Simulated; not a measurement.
# How long does MP2 take for C4H6As2O4W?

C4H6As2O4W has 17 atoms, and is taken here as neutral and with spin multiplicity 3, which need not be its ground state. A run at the MP2/def2-SVP level (238 basis functions) took 22 s, on 4 threads of an Intel Xeon Platinum 8488C (Sapphire Rapids), building on an earlier run. Every run below took under a minute.

Neighbour distances: W–As 2.62 Å, W–C 2.05 to 2.10 Å, C–O 1.16 to 1.17 Å, As–H 1.52 Å. Single points, run with an electronic-structure code. Settings: def2-SVP (238 functions); unrestricted; no search from other starts; core potential; started from an earlier run. Each run used 4 threads of an Intel Xeon Platinum 8488C (Sapphire Rapids).

| Method | Energy (hartree) | Correlation energy (hartree) | Wall time | Notes |
| --- | --- | --- | --- | --- |
| PBE-D4 | −4993.79850 | – | 9.0 s |  |
| r²SCAN-D4 | −4994.68833 | – | 17 s |  |
| B3LYP-D4 | −4995.01377 | – | 15 s |  |
| PBE0-D4 | −4993.84033 | – | 17 s |  |
| r²SCAN0-D4 | −4994.50138 | – | 27 s |  |
| MP2 | −4990.33837 | −2.09990 | 22 s | 26 frozen orbitals |

No ratio to PBE-D4 is drawn for the higher levels, because of a start from an earlier run.

The MP2 run was launched with `dft run in.yaml --threads 4 --pin off --events-out ev --progress --plain --max-ram 6963MiB`.

Each time is the wall time of a single run on a shared host, where other jobs can slow it. The times of the program are those of a development build of December 2026. Results belong to these settings; their convergence is not shown here.
